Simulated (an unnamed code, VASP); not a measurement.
# What PBE and PBE0 cost for Ge2F2

The system is a slab of composition Ge2F2. A run at the PBE0 level (4 atoms, 6×6×1 k mesh) finished in 59 min in VASP, with 4 MPI ranks on an AMD EPYC 7R13 (Zen 3).

Cell: 4 atoms, edges of 4.171, 4.171 and 31.771 Å, angles of 90°, 90° and 120°. Single points with forces and stress, run with VASP 6.6.1. Settings: no spin polarisation.

| Method | Basis | k mesh | Gap (eV) | Largest force (eV/Å) | Wall time | Hardware | Notes |
| --- | --- | --- | --- | --- | --- | --- | --- |
| PBE | PAW (F, Ge_d), 520 eV | 12×12×1 | 0.16 | 0.766 | 11 min | 1 MPI rank, Intel Xeon Platinum 8481C (Sapphire Rapids) |  |
| r²SCAN | PAW (F, Ge_d), 580 eV | 12×12×1 | 0.36 | 0.274 | 28 min | 1 MPI rank, Intel Xeon | also fields on a grid |
| PBE0 | PAW (F, Ge_d), 520 eV | 6×6×1 | 1.53 | 0.057 | 59 min | 4 MPI ranks, AMD EPYC 7R13 (Zen 3) | also fields on a grid |

No ratio to PBE is drawn for r²SCAN or PBE0, since the runs differ in hardware and settings. The times of r²SCAN and PBE0 include a first step with PBE, which took 8.8 min and 70 s. A busy host probably lengthened the run of PBE0.

Another structure of this composition, at the start: 4 atoms, edges of 4.286, 4.286 and 31.771 Å, angles of 90°, 90° and 120°. Relaxations of the atoms and part of the cell, computed with the unnamed code. Settings: a 6×6×1 k mesh; no spin polarisation. Each run used 4 threads of an Intel Xeon at 2.5 GHz (Skylake/Cascade Lake).

| Method | Basis | Gap (eV) |
| --- | --- | --- |
| LDA | PAW, 420 eV | none |
| r²SCAN | PAW, 500 eV | 0.37 |

Each step of the PBE0 run was launched with `mpirun -np 4 vasp_std > vasp.out`.

Each time is the wall time of a single run on a host shared with other jobs, which makes it rough. The unnamed code was a development build of December 2026. Gaps lie between the cell's highest filled and lowest empty level on the k mesh. The results hold for the settings shown, and need not be converged.
